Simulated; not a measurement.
Timings for MgSiNH4OF: HF and r²SCAN

MgSiNH4OF has 9 atoms, and is taken here as neutral and with spin multiplicity 1. A run at the r²SCAN-D4/def2-SVP level (98 basis functions) finished in 2.2 s, on 2 threads of an Arm Neoverse V1.

Neighbour distances include: Mg–Si 2.64 Å, Si–O 1.51 Å, Mg–F 1.80 Å, Mg–O 2.16 Å. Single points, run with an electronic-structure code. Each run used 2 threads of an Arm Neoverse V1.

Method     Basis                    Energy (hartree)  Wall time  Notes
r²SCAN-D4  def2-SVP (98 functions)  −721.38869        2.2 s      no search from other starts
HF         STO-3G (37 functions)    −710.66139        0.16 s

No ratio is drawn from the two times, since the runs differ in settings.

The r²SCAN-D4/def2-SVP run was launched with:
    dft run input.yaml --threads 2 --pin off --max-ram 4350MiB --events-out events.jsonl --progress --plain --runs-dir runs

Each time is the wall time of a single run on a shared host, where other jobs can slow it. The program was a development build of December 2026, and later builds may differ in speed. Unless noted, its times include a search for a lower state from other starts. The results hold for the settings shown, and need not be converged.
